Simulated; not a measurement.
# What PBE and CCSD(T) cost for CH4OZn

CH4OZn has 7 atoms, and is taken here as neutral and with spin multiplicity 1. A run at the CCSD(T)/def2-TZVPP level (182 basis functions) took 16 s, on 2 threads of an AMD EPYC 9R45 (Zen 5).

Neighbour distances include: Zn–C 2.01 Å, C–O 1.21 Å, Zn–H 1.55 Å, C–H 1.12 Å. No bond of normal length joins CH2OZn and H2, which come within 2.26 Å. Single points, computed with an electronic-structure code. Settings: def2-TZVPP (182 functions). Each run used 2 threads of an AMD EPYC 9R45 (Zen 5).
- PBE-D4: 0.70 s; energy −1894.70161 hartree
- r²SCAN-D4: 1.3 s; energy −1895.02187 hartree
- B3LYP-D4: 0.80 s; energy −1895.16524 hartree
- PBE0-D4: 1.0 s; energy −1894.71668 hartree, HOMO–LUMO gap 4.57 eV
- ωB97M-V: 2.5 s; energy −1894.95062 hartree
- CCSD(T) (11 frozen orbitals): 16 s; energy −1893.75791 hartree, correlation energy −0.93714 hartree

At the same numerical settings on the same kind of machine, ωB97M-V took about 2.0 times as long as r²SCAN-D4, and CCSD(T) about 12 times. No ratio to r²SCAN-D4 is drawn for B3LYP-D4, because of a very short run.

The CCSD(T) run was launched with `dft run in.yaml --threads 2 --pin off --events-out ev --progress --plain --max-ram 4352MiB`.

Times are wall-clock times, each measured once on a host shared with other jobs, which makes it rough. The times of the program are those of a development build of December 2026. Unless noted, its times include a search for a lower state from other starts. Results belong to these settings; their convergence is not shown here.
